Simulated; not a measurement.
# How long does CCSD(T) take for AlBNH6?

AlBNH6 has 9 atoms, and is taken here with a charge of +1 and with spin multiplicity 1. A run at the CCSD(T)/def2-TZVPP level (188 basis functions) needed 32 s, on 2 threads of an Arm Neoverse V1. Every run below took under a minute.

Neighbour distances: Al–N 2.06 Å, Al–B 2.11 Å, N–H 1.02 Å, B–H 1.18 to 1.22 Å. Single points, run with an electronic-structure code. Settings: def2-TZVPP (188 functions). Hardware for each run: 2 threads of an Arm Neoverse V1.

| Method | Energy (hartree) | Correlation energy (hartree) | HOMO–LUMO gap (eV) | Wall time | Notes |
| --- | --- | --- | --- | --- | --- |
| PBE-D4 | −325.16518 | – | – | 2.0 s |  |
| r²SCAN-D4 | −325.33365 | – | – | 4.1 s |  |
| B3LYP-D4 | −325.45727 | – | – | 3.0 s |  |
| PBE0-D4 | −325.19759 | – | 4.46 | 2.8 s |  |
| ωB97M-V | −325.34609 | – | – | 8.5 s |  |
| CCSD(T) | −324.79589 | −0.46684 | – | 32 s | 7 frozen orbitals |

With matching settings and hardware, r²SCAN-D4 took about 2.0 times as long as PBE-D4, ωB97M-V about 4.2 times and CCSD(T) about 15 times.

The CCSD(T) run was launched with `dft run in.yaml --threads 2 --pin off --events-out ev --progress --plain --max-ram 4352MiB`.

Each time is the wall time of a single run on a shared host, where other jobs can slow it. The times of the program are those of a development build of December 2026. Unless noted, its times include a search for a lower state from other starts. The results hold for the settings shown, and need not be converged.
